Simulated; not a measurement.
The cost of calculations on C2H6Mg

C2H6Mg has 9 atoms, and is taken here as neutral and with spin multiplicity 3, which need not be its ground state. A run at the CCSD(T)/def2-TZVP level (130 basis functions) finished in 2.3 min, on 2 threads of an AMD EPYC (Zen 3). Every run below took under five minutes.

Neighbour distances: Mg–C 2.09 Å, C–H 1.09 Å. Single points, run with an electronic-structure code. Settings: def2-TZVP (130 functions); unrestricted; no search from other starts. Each run used 4 threads of an Intel Xeon at 2.7 GHz.

Method     Energy (hartree)  Wall time  Notes
PBE-D4     −279.52824        1.6 s      started from an earlier run
r²SCAN-D4  −279.68492        3.1 s      started from an earlier run
PBE0-D4    −279.55321        2.7 s

No ratio to PBE-D4 is drawn for r²SCAN-D4 or PBE0-D4, because of different settings or a start from an earlier run.

Another geometry was used too. Neighbour distances: Mg–C 2.28 Å, C–H 1.09 Å. Single point, run with an electronic-structure code. Settings: def2-TZVP (130 functions); unrestricted. CCSD(T) (3 frozen orbitals) took 2.3 min on 2 threads of an AMD EPYC (Zen 3). Result: energy −279.35685 hartree, correlation energy −0.59023 hartree.

The CCSD(T) run was launched with:
    dft run input.yaml --threads 2 --pin off --max-ram 4350MiB --events-out events.jsonl --progress --plain --runs-dir runs

Times are wall-clock times, each measured once on a shared host, where other jobs can slow it. The times of the program are those of a development build of December 2026. Unless noted, its times include a search for a lower state from other starts. The results hold for the settings shown, and need not be converged.
